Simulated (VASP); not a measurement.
# How long does r²SCAN take for GaSn4S3?

The system is a crystal of composition GaSn4S3. A run at the r²SCAN level (8 atoms, 8×8×4 k mesh) needed 15 min in VASP, with 1 MPI rank on an Intel Xeon (Emerald Rapids).

Cell: 8 atoms, space group P4/mmm, edges of 4.099, 4.099 and 11.667 Å, angles of 90°, 24.50 Å³ per atom. Single points with forces and stress, computed with VASP 6.6.1. Settings: no spin polarisation.

| Method | Basis | k mesh | Gap (eV) | Pressure (GPa) | Largest force (eV/Å) | Wall time | Hardware | Notes |
| --- | --- | --- | --- | --- | --- | --- | --- | --- |
| PBE | PAW (Ga_d, S, Sn_d), 520 eV | 6×6×2 | none | 0.1 | 0.040 | 2.9 min | 1 MPI rank, Intel Xeon Platinum 8375C (Ice Lake) | also fields on a grid |
| r²SCAN | PAW (Ga_d, S, Sn_d), 550 eV | 8×8×4 | none | −1.5 | 0.092 | 15 min | 1 MPI rank, Intel Xeon (Emerald Rapids) |  |

No ratio is drawn from the two times, since the runs differ in hardware and settings. The time of r²SCAN includes a first step with PBE, which took 4.6 min.

Each step of the r²SCAN run was launched with `mpirun -np 1 vasp_std > vasp.out`.

Each time is the wall time of a single run on a shared host, where other jobs can slow it. The results hold for the settings shown, and need not be converged.
